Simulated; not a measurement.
# C4H9BSi at 3 levels of theory: results, times and hardware

C4H9BSi (SMILES C#CB(C)C[SiH3]) has 15 atoms, and is taken here as neutral and with spin multiplicity 1. A run at the CCSD(T)/def2-SVP level (133 basis functions) took 16 s, on 4 threads of an Arm Neoverse V1. Every run below took under a minute.

Neighbour distances include: Si–C 1.90 Å, C–C 1.22 Å, B–C 1.53 to 1.57 Å, Si–H 1.49 Å. Single points, run with an electronic-structure code. Hardware for each run: 4 threads of an Arm Neoverse V1.

| Method | Basis | Energy (hartree) | Correlation energy (hartree) | Wall time | Notes |
| --- | --- | --- | --- | --- | --- |
| MP2 | def2-TZVPP (323 functions) | −471.24676 | −0.87675 | 7.2 s | 10 frozen orbitals |
| CCSD(T) | def2-SVP (133 functions) | −470.88588 | −0.81681 | 16 s | 10 frozen orbitals |

No ratio is drawn from the two times, since the runs differ in settings.

Another geometry was used too. Neighbour distances include: Si–C 1.90 Å, C–C 1.21 Å, B–C 1.51 to 1.58 Å, Si–H 1.46 to 1.47 Å. Single point, run with an electronic-structure code. Settings: def2-SVP (133 functions); no search from other starts. r²SCAN-D4 took 1.7 s on 4 threads of an Arm Neoverse V1. Result: energy −471.75742 hartree.

The CCSD(T)/def2-SVP run was launched with `dft run input.yaml --threads 4 --pin off --max-ram 7830MiB --events-out events.jsonl --progress --plain --runs-dir runs`.

Each time is the wall time of a single run on a shared host, where other jobs can slow it. The program was a development build of December 2026, and later builds may differ in speed. Unless noted, its times include a search for a lower state from other starts. The results hold for the settings shown, and need not be converged.
